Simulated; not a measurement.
# The cost of calculations on VPb31S32

The system is a supercell of composition VPb31S32 with a charge of −1 per cell. A run at the HSE06 level (64 atoms, 1×1×1 shifted k mesh) took 57 s, on one NVIDIA GB200 GPU and 8 threads of an Arm Neoverse V2. Every run below took under a minute.

Cell: 64 atoms, edges of 11.800 Å, angles of 90°, 25.67 Å³ per atom. Single point with forces, populations and analysis of states, computed with an electronic-structure code. Settings: plane waves to 420 eV with PAW; a 1×1×1 shifted k mesh; no spin polarisation; symmetry off. HSE06 took 57 s on one NVIDIA GB200 GPU and 8 threads of an Arm Neoverse V2. Result: largest force 0.687 eV/Å.

At one k point in this cell, the results of HSE06 may be off. The forces show that the atoms are well away from equilibrium.

Starting cell: 64 atoms, edges of 11.800 Å, angles of 90°, 25.67 Å³ per atom. Its atoms' positions may differ from those above. Relaxation of the atoms, run with an electronic-structure code. Further output: populations. Settings: plane waves to 420 eV with PAW; a 1×1×1 shifted k mesh; spin-polarised; symmetry off. PBEsol took 16 s on one NVIDIA GB300 GPU and 8 threads of an Arm Neoverse V2. Result: gap 0.06 eV, net moment 2.08 μB.

The HSE06 run was launched with `dft run in.yaml --threads 8 --pin off --max-ram 118750MiB --runs-dir r --events-out ev --progress --plain --backend cuda --devices 0, --max-vram 170GiB`.

Times are wall-clock times, each measured once on a host shared with other jobs, which makes it rough. Other jobs may have used the GPU too. The program was a development build of December 2026, and later builds may differ in speed. With spin, its times can include a search for a lower state. Gaps lie between the cell's highest filled and lowest empty level on the k mesh. The results hold for the settings shown, and need not be converged.
